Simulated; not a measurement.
Timings for AlPH5F: BLYP and PBE0

AlPH5F has 8 atoms, and is taken here as neutral and with spin multiplicity 1. A geometry optimisation at the PBE0-D4/def2-SVP level (75 basis functions) took 26 s, on 1 thread of an Arm Neoverse V1. Every run below took under a minute.

Neighbour distances at the start: Al–F 1.68 Å, P–H 1.43 Å, Al–H 1.58 Å. No bond of normal length joins AlH2F and PH3, which come within 2.13 Å. Geometry optimisation, computed with an electronic-structure code. Settings: def2-SVP (75 functions). PBE0-D4 took 26 s on 1 thread of an Arm Neoverse V1. Result: energy −686.05858 hartree, dipole 1.61 D.

Neighbour distances at the start: Al–F 1.69 Å, P–H 1.43 to 1.44 Å, Al–H 1.59 Å. No bond of normal length joins AlH2F and PH3, which come within 2.13 Å. Geometry optimisation, run with an electronic-structure code. Settings: 6-31G* (63 functions). BLYP-D4 took 26 s on 1 thread of an Intel Xeon Platinum 8259CL (Cascade Lake). Result: energy −686.61020 hartree, dipole 1.18 D.

The PBE0-D4/def2-SVP run was launched with:
    dft run input.yaml --threads 1 --pin off --max-ram 2048MiB --backend cpu --events-out ev --progress --plain --runs-dir out

Times are wall-clock times, each measured once on a host shared with other jobs, which makes it rough. The times of the program are those of a development build of December 2026. Unless noted, its times include a search for a lower state from other starts. Results belong to these settings; their convergence is not shown here.
